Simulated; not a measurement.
# The cost of calculations on C6H5Cl3

C6H5Cl3 (SMILES ClC(Cl)(Cl)C1C=CC=C1) has 14 atoms, and is taken here as neutral and with spin multiplicity 1. A run at the CCSD(T)/def2-SVP level (163 basis functions) needed 65 s, on 4 threads of an Arm Neoverse V1. Every run below took under five minutes.

Neighbour distances: C–Cl 1.79 to 1.81 Å, C–C 1.36 to 1.53 Å, C–H 1.10 to 1.12 Å. Single points, run with an electronic-structure code. Each run used 4 threads of an Arm Neoverse V1.

| Method | Basis | Energy (hartree) | Correlation energy (hartree) | Wall time | Notes |
| --- | --- | --- | --- | --- | --- |
| MP2 | def2-TZVPP (382 functions) | −1610.20822 | −1.53901 | 19 s | 21 frozen orbitals |
| CCSD(T) | def2-SVP (163 functions) | −1609.26617 | −1.32401 | 65 s | 21 frozen orbitals |

No cost ratio is given, since the runs differ in settings.

Another geometry was used too. Neighbour distances: C–Cl 1.78 Å, C–C 1.34 to 1.52 Å, C–H 1.07 to 1.10 Å. Single point, run with an electronic-structure code. Settings: def2-SVP (163 functions); no search from other starts. r²SCAN-D4 took 2.9 s on 4 threads of an Arm Neoverse V1. Result: energy −1611.37640 hartree.

The CCSD(T)/def2-SVP run was launched with `dft run input.yaml --threads 4 --pin off --max-ram 7830MiB --events-out events.jsonl --progress --plain --runs-dir runs`.

Times are wall-clock times, each measured once on a host shared with other jobs, which makes it rough. The program was a development build of December 2026, and later builds may differ in speed. Unless noted, its times include a search for a lower state from other starts. The results hold for the settings shown, and need not be converged.
